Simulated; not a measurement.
# InCl3F at 2 levels of theory: results, times and hardware

InCl3F has 5 atoms, and is taken here as neutral and with spin multiplicity 2. A geometry optimisation at the B3LYP-D4/def2-SVP level (94 basis functions) needed 82 s, on 4 threads of an Arm Neoverse V2. Every run below took under five minutes.

Neighbour distances at the start: In–Cl 2.33 to 2.41 Å. No bond of normal length joins InCl3 and F, which come within 2.69 Å. Geometry optimisation, run with an electronic-structure code. Settings: def2-SVP (94 functions); unrestricted; core potential. B3LYP-D4 took 82 s on 4 threads of an Arm Neoverse V2. Result: energy −1670.25509 hartree, dipole 0.98 D.

Neighbour distances at the start: In–Cl 2.32 to 2.41 Å. No bond of normal length joins InCl3 and F, which come within 2.71 Å. Geometry optimisation, computed with an electronic-structure code. Settings: def2-SVP (94 functions); unrestricted; core potential. HF took 36 s on 2 threads of an Arm Neoverse V2. Result: energy −1666.72202 hartree, dipole 0.10 D.

The B3LYP-D4 run was launched with `dft run input.yaml --threads 4 --pin off --max-ram 5120MiB --backend cpu --events-out ev --progress --plain --runs-dir out`.

Each time is the wall time of a single run on a shared host, where other jobs can slow it. The program was a development build of December 2026, and later builds may differ in speed. Unless noted, its times include a search for a lower state from other starts. Results belong to these settings; their convergence is not shown here.
